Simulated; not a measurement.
# How long does CCSD(T) take for CH7OSi?

CH7OSi (SMILES [OH2+]C[SiH3]) has 10 atoms, and is taken here with a charge of +1 and with spin multiplicity 1. A run at the CCSD(T)/def2-TZVPP level (202 basis functions) finished in 57 s, on 2 threads of an Arm Neoverse V2.

Neighbour distances include: Si–C 1.92 Å, C–O 1.52 Å, Si–H 1.48 to 1.49 Å, O–H 0.97 Å. Single points, computed with an electronic-structure code. Settings: def2-TZVPP (202 functions). Each run used 2 threads of an Arm Neoverse V2.

| Method | Energy (hartree) | Correlation energy (hartree) | HOMO–LUMO gap (eV) | Wall time | Notes |
| --- | --- | --- | --- | --- | --- |
| PBE-D4 | −406.47975 | – | – | 2.1 s |  |
| r²SCAN-D4 | −406.68010 | – | – | 4.3 s |  |
| B3LYP-D4 | −406.80949 | – | – | 3.2 s |  |
| PBE0-D4 | −406.52020 | – | 8.39 | 3.2 s |  |
| ωB97M-V | −406.69028 | – | – | 9.5 s |  |
| CCSD(T) | −406.10901 | −0.60054 | – | 57 s | 7 frozen orbitals |

On like hardware and at like settings, r²SCAN-D4 took about 2.1 times as long as PBE-D4, ωB97M-V about 4.6 times and CCSD(T) about 28 times.

The CCSD(T) run was launched with `dft run in.yaml --threads 2 --pin off --events-out ev --progress --plain --max-ram 4352MiB`.

Each time is the wall time of a single run on a host shared with other jobs, which makes it rough. The program was a development build of December 2026, and later builds may differ in speed. Unless noted, its times include a search for a lower state from other starts. The results hold for the settings shown, and need not be converged.
